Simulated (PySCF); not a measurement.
# C2H6Lu at 2 levels of theory: results, times and hardware

C2H6Lu has 9 atoms, and is taken here with a charge of +1 and with spin multiplicity 1. A run at the CAM-B3LYP level (91 basis functions) needed 6.4 s in PySCF, on 2 threads of an Arm Neoverse V1, building on an earlier run. Every run below took under ten seconds.

Neighbour distances: Lu–C 2.22 Å, C–H 1.11 Å. Single points with forces, run with PySCF 2.14.0. Settings: Lu lcecp-1-SVP with ECP60, C def2-SVP, H def2-SVP (91 functions); density fitting; 14 f electrons in the core, outside the multiplicity; started from an earlier run. Hardware for each run: 2 threads of an Arm Neoverse V1.
- r²SCAN: 7.5 s; energy −119.44188 hartree, HOMO–LUMO gap 3.22 eV
- CAM-B3LYP: 6.4 s; energy −119.38895 hartree, HOMO–LUMO gap 6.49 eV

No ratio is drawn from the two times, because of a start from an earlier run.

The CAM-B3LYP run was launched with `OMP_NUM_THREADS=2 python run.py`.

Times are wall-clock times, each measured once on a shared host, where other jobs can slow it. Results belong to these settings; their convergence is not shown here.
